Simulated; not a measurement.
Timings for CH5ClIInSiTe: LDA, CCSD(T) and more

CH5ClIInSiTe (SMILES [SiH3][CH](Cl)[In]([TeH])[I]) has 11 atoms, and is taken here as neutral and with spin multiplicity 1. A run at the CCSD(T)/def2-TZVPP level (335 basis functions) needed 18 s, on one NVIDIA H100 GPU and 2 threads of an AMD EPYC 7R13 (Zen 3). Every run below took under a minute.

Neighbour distances include: In–I 2.67 Å, In–Te 2.67 Å, In–C 2.17 Å, C–Cl 1.79 Å. Single points, computed with an electronic-structure code. Settings: core potential. Hardware for each run: one NVIDIA H100 GPU and 2 threads of an AMD EPYC 7R13 (Zen 3).

Method     Basis                       Energy (hartree)  Correlation energy (hartree)  HOMO–LUMO gap (eV)  Dipole (D)  Wall time  Notes
LDA        def2-TZVPP (335 functions)  −1542.65084       –                             3.09                –           2.8 s
revPBE-D4  def2-TZVPP (335 functions)  −1546.81023       –                             3.23                –           3.1 s
B97M-V     def2-TZVPP (335 functions)  −1546.58400       –                             3.63                –           3.8 s
r²SCAN-D4  def2-TZVPP (335 functions)  −1547.01947       –                             3.61                0.90        4.3 s      also forces
HSE06-D4   def2-TZVPP (335 functions)  −1546.49702       –                             4.21                –           4.3 s
PBE0-D4    def2-TZVPP (335 functions)  −1546.51868       –                             4.95                –           2.7 s
ωB97X-V    def2-TZVPP (335 functions)  −1546.63094       –                             8.99                –           3.5 s
PBE-QIDH   def2-TZVPP (335 functions)  −1545.81445       –                             –                   –           3.7 s      23 frozen orbitals
MP2        def2-QZVPP (593 functions)  −1544.53710       −2.29353                      –                   –           5.5 s      23 frozen orbitals
RPA@PBE    def2-TZVPP (335 functions)  −1544.57007       −2.44230                      –                   –           5.5 s      23 frozen orbitals
CCSD(T)    def2-TZVPP (335 functions)  −1543.98404       −1.76778                      –                   –           18 s       23 frozen orbitals

No ratio to LDA/def2-TZVPP is drawn for the higher levels, because of different settings or a GPU on a shared host.

The CCSD(T)/def2-TZVPP run was launched with:
    dft run in.yaml --threads 2 --pin off --events-out ev --progress --plain --max-ram 22528MiB --backend cuda --devices 0, --max-vram 18GiB

Each time is the wall time of a single run on a host shared with other jobs, which makes it rough. Other jobs may have used the GPU too. The times of the program are those of a development build of December 2026. Unless noted, its times include a search for a lower state from other starts. The results hold for the settings shown, and need not be converged.
